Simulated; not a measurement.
# C4H9Al: results and run times by method

C4H9Al (SMILES C=[C](C)[AlH][CH3]) has 14 atoms, and is taken here as neutral and with spin multiplicity 1. A run at the CCSD(T)/def2-TZVPP level (292 basis functions) finished in 2.8 min, on 4 threads of an Arm Neoverse V2. Every run below took under five minutes.

Neighbour distances: Al–C 1.95 Å, C–C 1.34 to 1.50 Å, Al–H 1.59 Å, C–H 1.09 to 1.10 Å. Single points, computed with an electronic-structure code. Each run used 4 threads of an Arm Neoverse V2.

| Method | Basis | Energy (hartree) | Correlation energy (hartree) | HOMO–LUMO gap (eV) | Dipole (D) | Wall time | Notes |
| --- | --- | --- | --- | --- | --- | --- | --- |
| PBE-D4 | def2-TZVPP (292 functions) | −399.95605 | – | 4.29 | 0.93 | 2.9 s | also forces |
| r²SCAN-D4 | def2-TZVPP (292 functions) | −400.18630 | – | 4.79 | 0.93 | 4.7 s | also forces |
| PBE0-D4 | def2-TZVPP (292 functions) | −400.00591 | – | 6.34 | – | 2.6 s |  |
| ωB97M-V | def2-TZVPP (292 functions) | −400.20353 | – | 10.23 | 0.86 | 11 s | also forces |
| ωB97X-V | def2-TZVPP (292 functions) | −400.22767 | – | 10.57 | – | 7.5 s |  |
| B2PLYP | def2-TZVPP (292 functions) | −400.04398 | – | – | – | 5.0 s | 9 frozen orbitals |
| MP2 | def2-QZVPP (568 functions) | −399.49766 | −0.80811 | – | – | 24 s | 9 frozen orbitals |
| CCSD(T) | def2-TZVPP (292 functions) | −399.52314 | −0.84800 | – | – | 2.8 min | 9 frozen orbitals |

On like hardware and at like settings, r²SCAN-D4/def2-TZVPP took about 1.6 times as long as PBE-D4/def2-TZVPP, and ωB97M-V/def2-TZVPP about 3.6 times. No ratio to PBE-D4/def2-TZVPP is drawn for the other higher levels, since the runs differ in settings.

The CCSD(T)/def2-TZVPP run was launched with `dft run in.yaml --threads 4 --pin off --events-out ev --progress --plain --max-ram 10444MiB`.

Times are wall-clock times, each measured once on a shared host, where other jobs can slow it. The program was a development build of December 2026, and later builds may differ in speed. Unless noted, its times include a search for a lower state from other starts. The results hold for the settings shown, and need not be converged.
